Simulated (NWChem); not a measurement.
# CH5AlFO at 3 levels of theory: results, times and hardware

CH5AlFO (SMILES C[O][AlH2-][F]) has 9 atoms, and is taken here with a charge of −1 and with spin multiplicity 1. A run at the PBE0/def2-SVP level (85 basis functions) finished in 29 s in NWChem, on 1 thread of an Intel Xeon 6975P-C (Granite Rapids). Every run below took under a minute.

Neighbour distances include: Al–F 1.71 Å, Al–O 1.70 Å, C–O 1.37 Å, Al–H 1.59 Å. Single points with forces, computed with NWChem 7.3.0. Hardware for each run: 1 thread of an Intel Xeon 6975P-C (Granite Rapids).
- r²SCAN (6-311G**, 110 functions): 27 s; energy −458.68538 hartree, HOMO–LUMO gap 5.83 eV
- HF (def2-SVP, 85 functions): 11 s; energy −456.88289 hartree, HOMO–LUMO gap 13.46 eV
- PBE0 (def2-SVP, 85 functions): 29 s; energy −458.16301 hartree

No ratio to r²SCAN/6-311G** is drawn for PBE0/def2-SVP, since the runs differ in settings.

The PBE0/def2-SVP run was launched with `nwchem input.nw > input.out`.

Each time is the wall time of a single run on a shared host, where other jobs can slow it. The results hold for the settings shown, and need not be converged.
